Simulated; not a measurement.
# How long does CCSD(T) take for C3H9FTi?

C3H9FTi has 14 atoms, and is taken here as neutral and with spin multiplicity 3, which need not be its ground state. A run at the CCSD(T)/def2-SVP level (132 basis functions) needed 5.1 min, on 2 threads of an Arm Neoverse V2. Every run below took under ten minutes.

Neighbour distances: Ti–F 1.77 Å, Ti–C 2.10 to 2.22 Å, C–H 1.09 to 1.11 Å. Single points, run with an electronic-structure code. Settings: unrestricted. Hardware for each run: 2 threads of an Arm Neoverse V2.

| Method | Basis | Energy (hartree) | Correlation energy (hartree) | Wall time | Notes |
| --- | --- | --- | --- | --- | --- |
| MP2 | def2-TZVPP (314 functions) | −1067.94112 | −1.17261 | 1.9 min | 9 frozen orbitals |
| CCSD(T) | def2-SVP (132 functions) | −1067.37358 | −0.98193 | 5.1 min | 9 frozen orbitals |

No ratio is drawn from the two times, since the runs differ in settings.

Another geometry was used too. Neighbour distances: Ti–F 1.76 Å, Ti–C 2.06 Å, C–H 1.09 to 1.10 Å. Single point with forces, run with an electronic-structure code. Settings: x2c-TZVPPall (314 functions); restricted open-shell. r²SCANh-D3(BJ)-ATM took 2.4 min on 8 threads of an Arm Neoverse V1. Result: energy −1073.40254 hartree, dipole 2.68 D.

The CCSD(T)/def2-SVP run was launched with `dft run input.yaml --threads 2 --pin off --max-ram 6090MiB --events-out events.jsonl --progress --plain --runs-dir runs`.

Times are wall-clock times, each measured once on a host shared with other jobs, which makes it rough. The times of the program are those of a development build of December 2026. Unless noted, its times include a search for a lower state from other starts. Results belong to these settings; their convergence is not shown here.
